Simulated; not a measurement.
# The cost of calculations on C3H7ClSi

C3H7ClSi (SMILES [SiH3]C=CCCl) has 12 atoms, and is taken here as neutral and with spin multiplicity 1. A run at the CCSD(T)/def2-TZVPP level (275 basis functions) took 3.2 min, on 4 threads of an Arm Neoverse V2. Every run below took under five minutes.

Neighbour distances include: C–Cl 1.79 Å, Si–C 1.86 Å, C–C 1.33 to 1.48 Å, Si–H 1.49 Å. Single points, computed with an electronic-structure code. Each run used 4 threads of an Arm Neoverse V2.

| Method | Basis | Energy (hartree) | Correlation energy (hartree) | HOMO–LUMO gap (eV) | Dipole (D) | Wall time | Notes |
| --- | --- | --- | --- | --- | --- | --- | --- |
| BLYP-D4 | def2-TZVPP (275 functions) | −868.21169 | – | 4.90 | – | 2.3 s |  |
| revPBE-D4 | def2-TZVPP (275 functions) | −868.11065 | – | 4.93 | – | 2.3 s |  |
| B97M-V | def2-TZVPP (275 functions) | −868.07131 | – | 5.41 | – | 11 s |  |
| r²SCAN-D4 | def2-TZVPP (275 functions) | −868.13027 | – | 5.32 | 1.70 | 5.5 s | also forces |
| HSE06-D4 | def2-TZVPP (275 functions) | −867.82489 | – | 6.26 | – | 3.8 s |  |
| PBE0-D4 | def2-TZVPP (275 functions) | −867.84721 | – | 7.04 | – | 3.6 s |  |
| ωB97X-V | def2-TZVPP (275 functions) | −868.11374 | – | 11.57 | – | 8.5 s |  |
| PBE-QIDH | def2-TZVPP (275 functions) | −867.65238 | – | – | – | 6.5 s | 13 frozen orbitals |
| MP2 | def2-QZVPP (521 functions) | −867.05128 | −0.87064 | – | – | 27 s | 13 frozen orbitals |
| RPA@PBE | def2-TZVPP (275 functions) | −867.48530 | −1.39053 | – | – | 6.5 s | 13 frozen orbitals |
| CCSD(T) | def2-TZVPP (275 functions) | −867.06311 | −0.90959 | – | – | 3.2 min | 13 frozen orbitals |

At the same numerical settings on the same kind of machine, PBE-QIDH/def2-TZVPP took about 2.8 times as long as BLYP-D4/def2-TZVPP, RPA@PBE/def2-TZVPP about 2.8 times and CCSD(T)/def2-TZVPP about 83 times. No ratio to BLYP-D4/def2-TZVPP is drawn for r²SCAN-D4/def2-TZVPP or MP2/def2-QZVPP, since the runs differ in settings.

Times are wall-clock times, each measured once on a host shared with other jobs, which makes it rough. The times of the program are those of a development build of December 2026. Unless noted, its times include a search for a lower state from other starts. Results belong to these settings; their convergence is not shown here.
